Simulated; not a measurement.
# C2H6FGe at 2 levels of theory: results, times and hardware

C2H6FGe (SMILES C[CH+][GeH2][F]) has 10 atoms, and is taken here with a charge of +1 and with spin multiplicity 1. A run at the r²SCAN-D4/def2-SVP level (104 basis functions) took 3.6 s, on 2 threads of an Intel Xeon at 2.5 GHz (Skylake/Cascade Lake). Every run below took under ten seconds.

Neighbour distances include: Ge–F 1.71 Å, Ge–C 2.01 Å, C–C 1.41 Å, Ge–H 1.49 Å. Single points, run with an electronic-structure code. Hardware for each run: 2 threads of an Intel Xeon at 2.5 GHz (Skylake/Cascade Lake).
- r²SCAN-D4 (def2-SVP, 104 functions; no search from other starts): 3.6 s; energy −2255.83150 hartree
- HF (STO-3G, 39 functions): 0.60 s; energy −2227.83979 hartree

No ratio is drawn from the two times, since the runs differ in settings.

The r²SCAN-D4/def2-SVP run was launched with `dft run input.yaml --threads 2 --pin off --max-ram 4350MiB --events-out events.jsonl --progress --plain --runs-dir runs`.

Each time is the wall time of a single run on a shared host, where other jobs can slow it. The program was a development build of December 2026, and later builds may differ in speed. Unless noted, its times include a search for a lower state from other starts. The results hold for the settings shown, and need not be converged.
